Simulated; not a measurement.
# GaNH3I: results and run times by method

GaNH3I has 6 atoms, and is taken here as neutral and with spin multiplicity 1. A run at the CCSD(T)/def2-TZVPP level (171 basis functions) took 8.2 min, on 4 threads of an Arm Neoverse N1. Every run below took under ten minutes.

Neighbour distances: Ga–I 2.49 Å, Ga–N 1.56 Å, Ga–H 1.56 Å, N–H 1.16 Å. No bond of normal length joins GaNH2I and H, which come within 1.29 Å. The geometry need not be a minimum. Single points with forces, run with an electronic-structure code. Settings: def2-TZVPP (171 functions); core potential. Each one ran with 4 threads of an Arm Neoverse N1.

| Method | Energy (hartree) | Correlation energy (hartree) | HOMO–LUMO gap (eV) | Dipole (D) | Wall time | Notes |
| --- | --- | --- | --- | --- | --- | --- |
| LDA | −2275.22504 | – | – | 3.53 | 1.6 s |  |
| PBE-D4 | −2278.75578 | – | – | 3.37 | 2.4 s |  |
| r²SCAN-D4 | −2279.20060 | – | – | 3.46 | 4.6 s |  |
| HSE06-D4 | −2278.81585 | – | – | 3.50 | 4.2 s |  |
| PBE0-D4 | −2278.82103 | – | 6.42 | 3.50 | 3.7 s |  |
| ωB97M-V | −2278.97318 | – | – | 3.59 | 11 s |  |
| CCSD(T) | −2277.05867 | −0.95954 | – | – | 8.2 min | 14 frozen orbitals |

At the same numerical settings on the same kind of machine, r²SCAN-D4 took about 1.9 times as long as PBE-D4, ωB97M-V about 4.7 times and CCSD(T) about 210 times.

The CCSD(T) run was launched with `dft run in.yaml --threads 4 --pin off --events-out ev --progress --plain --max-ram 5222MiB`.

Each time is the wall time of a single run on a host shared with other jobs, which makes it rough. The times of the program are those of a development build of December 2026. Unless noted, its times include a search for a lower state from other starts. Results belong to these settings; their convergence is not shown here.
